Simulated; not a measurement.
Timings for CH3ClGeSi: r²SCAN, CCSD(T) and more

CH3ClGeSi (SMILES Cl[SiH2][CH]=[Ge]) has 7 atoms, and is taken here as neutral and with spin multiplicity 1. A run at the CCSD(T)/def2-SVP level (97 basis functions) needed 6.3 s, on 2 threads of an Arm Neoverse V1. Every run below took under ten seconds.

Neighbour distances include: Ge–C 1.82 Å, Si–Cl 2.11 Å, Si–C 1.85 Å, Si–H 1.50 to 1.51 Å. Single points, run with an electronic-structure code. Each run used 2 threads of an Arm Neoverse V1.

Method   Basis                       Energy (hartree)  Correlation energy (hartree)  HOMO–LUMO gap (eV)  Dipole (D)  Wall time  Notes
PBE0     def2-TZVPD (207 functions)  −2866.06062       –                             3.96                2.97        8.7 s      also forces
MP2      def2-TZVPP (205 functions)  −2864.15380       −0.69897                      –                   –           5.7 s      20 frozen orbitals
CCSD(T)  def2-SVP (97 functions)     −2863.50914       −0.62550                      –                   –           6.3 s      20 frozen orbitals

No ratio to PBE0/def2-TZVPD is drawn for MP2/def2-TZVPP or CCSD(T)/def2-SVP, since the runs differ in settings.

Another geometry was used too. Neighbour distances include: Ge–C 1.82 Å, Si–Cl 2.03 Å, Si–C 1.87 Å, Si–H 1.47 Å. Single point, computed with an electronic-structure code. Settings: def2-SVP (97 functions); no search from other starts. r²SCAN-D4 took 1.9 s on 2 threads of an Arm Neoverse V1. Result: energy −2865.98673 hartree.

The CCSD(T)/def2-SVP run was launched with:
    dft run input.yaml --threads 2 --pin off --max-ram 4350MiB --events-out events.jsonl --progress --plain --runs-dir runs

Each time is the wall time of a single run on a host shared with other jobs, which makes it rough. The times of the program are those of a development build of December 2026. Unless noted, its times include a search for a lower state from other starts. Results belong to these settings; their convergence is not shown here.
